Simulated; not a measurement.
# The cost of calculations on In4Bi3As

The system is a crystal of composition In4Bi3As. A run at the HSE06 level (8 atoms, 4×4×4 k mesh) took 2.4 min, on one NVIDIA H100 GPU and 2 threads of an AMD EPYC 7R13 (Zen 3). Every run below took under five minutes.

Cell: 8 atoms, space group I-42m, edges of 8.066 Å, angles of 131.8°, 131.8° and 70.6°, 35.77 Å³ per atom. Single points with forces, stress and bands on a path, run with an electronic-structure code. Settings: no spin polarisation.

| Method | Basis | k mesh | Gap (eV) | Pressure (GPa) | Largest force (eV/Å) | Wall time | Hardware |
| --- | --- | --- | --- | --- | --- | --- | --- |
| PBE | PAW, 420 eV | 6×6×6 | none | 1.5 | 0.013 | 47 s | 2 threads, AMD EPYC 7R13 (Zen 3) |
| r²SCAN | PAW, 500 eV | 6×6×6 | none | 0.0 | 0.000 | 46 s | 2 threads, AMD EPYC 7R13 (Zen 3) |
| HSE06 | PAW, 420 eV | 4×4×4 | none | −0.1 | 0.034 | 2.4 min | 1 × NVIDIA H100 + 2 threads, AMD EPYC 7R13 (Zen 3) |

No ratio to PBE is drawn for r²SCAN or HSE06, since the runs differ in hardware or settings.

Starting cell: 8 atoms, space group I-42m, edges of 8.180 Å, angles of 131.8°, 131.8° and 70.6°, 37.28 Å³ per atom. Relaxation of cell and atoms, run with an electronic-structure code. Settings: plane waves to 500 eV with PAW; a 6×6×6 k mesh; no spin polarisation. r²SCAN took 3.2 min on 2 threads of an AMD EPYC 7R13 (Zen 3). Result: relaxed volume 35.77 Å³/atom, no gap.

The r²SCAN (relaxation) run was launched with `dft run input.yaml --threads 2 --pin off --max-ram 29491MiB --backend cpu --events-out ev --progress --plain --runs-dir out`.

Each time is the wall time of a single run on a shared host, where other jobs can slow it. Other jobs may have used the GPU too. The program was a development build of December 2026, and later builds may differ in speed. Results belong to these settings; their convergence is not shown here.
